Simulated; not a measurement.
# How long does PBE0 take for Sn10H16?

Sn10H16 has 26 atoms, and is taken here with a charge of +1 and with spin multiplicity 2. A run at the PBE0-D4/def2-TZVP level (596 basis functions) needed 39 s, on one NVIDIA H100 GPU and 2 threads of an AMD EPYC 7R13 (Zen 3). Every run below took under a minute.

Neighbour distances: Sn–Sn 2.81 to 2.82 Å, Sn–H 1.74 Å. Single points, computed with an electronic-structure code. Settings: def2-TZVP (596 functions); unrestricted; no search from other starts; density fitting; core potential. Each run used one NVIDIA H100 GPU and 2 threads of an AMD EPYC 7R13 (Zen 3).

| Method | Energy (hartree) | Wall time | Notes |
| --- | --- | --- | --- |
| PBE-D4 | −2152.49829 | 38 s | started from an earlier run |
| LC-ωPBE | −2152.81723 | 32 s | started from an earlier run |
| PBE0-D4 | −2152.60342 | 39 s |  |

No ratio to PBE-D4 is drawn for LC-ωPBE or PBE0-D4, because of different settings or a start from an earlier run.

The PBE0-D4 run was launched with `dft run in.yaml --threads 2 --pin off --events-out ev --progress --plain --max-ram 32768MiB --backend cuda --devices 0, --max-vram 18GiB`.

Times are wall-clock times, each measured once on a host shared with other jobs, which makes it rough. Other jobs may have used the GPU too. The times of the program are those of a development build of December 2026. Results belong to these settings; their convergence is not shown here.
